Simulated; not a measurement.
# Pd3 at 10 levels of theory: results, times and hardware

Pd3 has 3 atoms, and is taken here with a charge of +1 and with spin multiplicity 2. A run at the CCSD(T)/def2-TZVP level (120 basis functions) needed 2.3 min, on 4 threads of an Arm Neoverse V1, building on an earlier run. Every run below took under five minutes.

Neighbour distances: Pd–Pd 2.51 to 2.59 Å. Single points, run with an electronic-structure code. Settings: unrestricted; no search from other starts. Hardware for each run: 4 threads of an Arm Neoverse V1.

| Method | Basis | Energy (hartree) | Correlation energy (hartree) | Wall time | Notes |
| --- | --- | --- | --- | --- | --- |
| BLYP-D4 | def2-TZVP (120 functions) | −383.38362 | – | 15 s | core potential; started from an earlier run |
| PBE-D4 | def2-TZVP (120 functions) | −383.51135 | – | 17 s | core potential; started from an earlier run; also forces |
| B97M-V | def2-TZVP (120 functions) | −383.40188 | – | 47 s | core potential; started from an earlier run |
| r²SCAN-D4 | def2-TZVP (120 functions) | −383.56734 | – | 27 s | core potential; started from an earlier run |
| HF | STO-3G (81 functions) | −14667.90044 | – | 27 s |  |
| CAM-B3LYP-D4 | def2-TZVP (120 functions) | −383.30471 | – | 33 s | core potential; started from an earlier run |
| r²SCAN0-D4 | def2-TZVP (120 functions) | −383.41779 | – | 35 s | core potential; started from an earlier run |
| r²SCANh-D4 | def2-TZVP (120 functions) | −383.50210 | – | 28 s | core potential; started from an earlier run |
| RPA@PBE | def2-TZVP (120 functions) | −382.67963 | −1.95211 | 19 s | no frozen orbitals; core potential; started from an earlier run |
| CCSD(T) | def2-TZVP (120 functions) | −382.23495 | −1.29947 | 2.3 min | no frozen orbitals; core potential; started from an earlier run |

No ratio to PBE-D4/def2-TZVP is drawn for the higher levels, since the runs differ in settings. ⟨S²⟩ of the unrestricted determinant reaches 4.47, against 0.75 for a pure spin state.

The CCSD(T)/def2-TZVP run was launched with `dft run in.yaml --threads 4 --pin off --events-out ev --progress --plain --max-ram 3916MiB`.

Times are wall-clock times, each measured once on a shared host, where other jobs can slow it. The program was a development build of December 2026, and later builds may differ in speed. Results belong to these settings; their convergence is not shown here.
